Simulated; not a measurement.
# How long does MP2 take for Ge4H4O10?

Ge4H4O10 has 18 atoms, and is taken here as neutral and with spin multiplicity 1. A run at the MP2/def2-SVP level (288 basis functions) finished in 37 s, on 4 threads of an Intel Xeon at 2.5 GHz, building on an earlier run.

Neighbour distances include: Ge–Ge 2.60 to 2.79 Å, Ge–O 1.64 to 2.19 Å, O–O 1.46 Å, Ge–H 1.53 Å. Single points, run with an electronic-structure code. Settings: def2-SVP (288 functions); no search from other starts; started from an earlier run. Each one ran with 4 threads of an Intel Xeon at 2.5 GHz.
- PBE-D4: 10 s; energy −9059.19369 hartree, HOMO–LUMO gap 2.76 eV
- r²SCAN-D4: 23 s; energy −9060.79399 hartree, HOMO–LUMO gap 3.27 eV
- PBE0-D4 (also forces): 45 s; energy −9059.33380 hartree, HOMO–LUMO gap 5.35 eV, dipole 5.30 D
- MP2 (46 frozen orbitals): 37 s; energy −9053.59558 hartree, correlation energy −2.81098 hartree

No ratio to PBE-D4 is drawn for r²SCAN-D4, PBE0-D4 or MP2, because of different settings or a start from an earlier run.

The MP2 run was launched with `dft run in.yaml --threads 4 --pin off --events-out ev --progress --plain --max-ram 6963MiB`.

Times are wall-clock times, each measured once on a host shared with other jobs, which makes it rough. The times of the program are those of a development build of December 2026. The results hold for the settings shown, and need not be converged.
